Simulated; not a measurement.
# How long does HSE06 take for BSi64C63?

The system is a supercell of composition BSi64C63. A run at the HSE06 level (128 atoms, 1×1×1 shifted k mesh) needed 62 s, on one NVIDIA H100 GPU and 4 threads of an AMD EPYC 7R13 (Zen 3), building on an earlier run.

Cell: 128 atoms, edges of 12.388 Å, angles of 60°, 10.50 Å³ per atom. Single points with forces, run with an electronic-structure code. Settings: spin-polarised; total moment held. Each run used one NVIDIA H100 GPU and 4 threads of an AMD EPYC 7R13 (Zen 3).
- PBE (plane waves to 420 eV with PAW (an earlier set); 2×2×2 shifted mesh; started from an earlier run; also populations, field gradients and analysis of states): 26 s; gap 0.01 eV, largest force 0.441 eV/Å, net moment 1.00 μB
- r²SCAN (plane waves to 500 eV with PAW (an earlier set); 2×2×2 shifted mesh): 9.7 s; gap 0.07 eV, largest force 0.223 eV/Å, net moment 1.00 μB
- HSE06 (plane waves to 420 eV with PAW (an earlier set); 1×1×1 shifted mesh; started from an earlier run; also populations, field gradients and analysis of states): 62 s; largest force 0.493 eV/Å

No ratio to PBE is drawn for r²SCAN or HSE06, since the runs differ in settings. At one k point in this cell, the results of HSE06 may be off.

Times are wall-clock times, each measured once on a shared host, where other jobs can slow it. Other jobs may have used the GPU too. The times of the program are those of a development build of December 2026. With spin, its times can include a search for a lower state. Gaps lie between the cell's highest filled and lowest empty level on the k mesh. The results hold for the settings shown, and need not be converged.
